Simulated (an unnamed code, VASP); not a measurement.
# MoIn2As4: results and run times by method

The system is a crystal of composition MoIn2As4. A relaxation of cell and atoms at the r²SCAN+rVV10 level (7 atoms, 4×4×4 k mesh) took 2.0 h in VASP, with 1 MPI rank on an AMD EPYC (Zen 5).

Starting cell: 7 atoms, space group P-42m, edges of 5.891, 5.891 and 5.253 Å, angles of 90°, 26.04 Å³ per atom. Relaxation of cell and atoms, run with VASP 6.6.1. Settings: plane waves to 550 eV with PAW (As, In_d, Mo_sv); a 4×4×4 k mesh; no spin polarisation. r²SCAN+rVV10 took 2.0 h with 1 MPI rank on an AMD EPYC (Zen 5). Result: relaxed volume 27.80 Å³/atom, gap 0.06 eV.

The time of r²SCAN+rVV10 includes a first relaxation with PBE, which took 15 min.

Starting cell: 7 atoms, space group P1, edges of 5.964, 5.863 and 5.317 Å, angles of 89.9°, 92° and 90.7°, 26.55 Å³ per atom. Relaxation of cell and atoms, computed with the unnamed code. Settings: plane waves to 420 eV with PAW; a 4×4×4 k mesh; no spin polarisation; PBEsol. Result: relaxed volume 23.62 Å³/atom, no gap.

Each step of the r²SCAN+rVV10 run was launched with `mpirun -np 1 vasp_std > vasp.out`.

Times are wall-clock times, each measured once on a shared host, where other jobs can slow it. The unnamed code was a development build of December 2026. Gaps are read on the k mesh, which can miss the band edges. The results hold for the settings shown, and need not be converged.
